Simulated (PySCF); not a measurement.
# Timings for GaHCl: CAM-B3LYP and PBE0

GaHCl (SMILES Cl.[Ga+]) has 3 atoms, and is taken here with a charge of +1 and with spin multiplicity 1. An NMR calculation at the PBE0/pcSseg-3 level (200 basis functions) took 30 s in PySCF, on 1 thread of an Arm Neoverse N1. Every run below took under a minute.

Neighbour distances: Cl–H 1.29 Å. No bond of normal length joins Ga and HCl, which come within 2.82 Å. TDDFT calculation with polarisability, run with PySCF 2.14.0 (with in-house routines). Settings: def2-TZVPD (109 functions); density fitting. CAM-B3LYP (6 singlets and 2 triplets) took 6.5 s on 1 thread of an Arm Neoverse N1. Result: lowest singlet excitation 6.25 eV, HOMO–LUMO gap 9.24 eV.

The geometry is the same as above. NMR calculation with field gradients, run with PySCF 2.14.0 (with in-house routines). Settings: pcSseg-3 (200 functions); density fitting. PBE0 took 30 s on 1 thread of an Arm Neoverse N1. Result: mean H shielding 27.64 ppm, HOMO–LUMO gap 6.98 eV.

Each time is the wall time of a single run on a host shared with other jobs, which makes it rough. The results hold for the settings shown, and need not be converged.
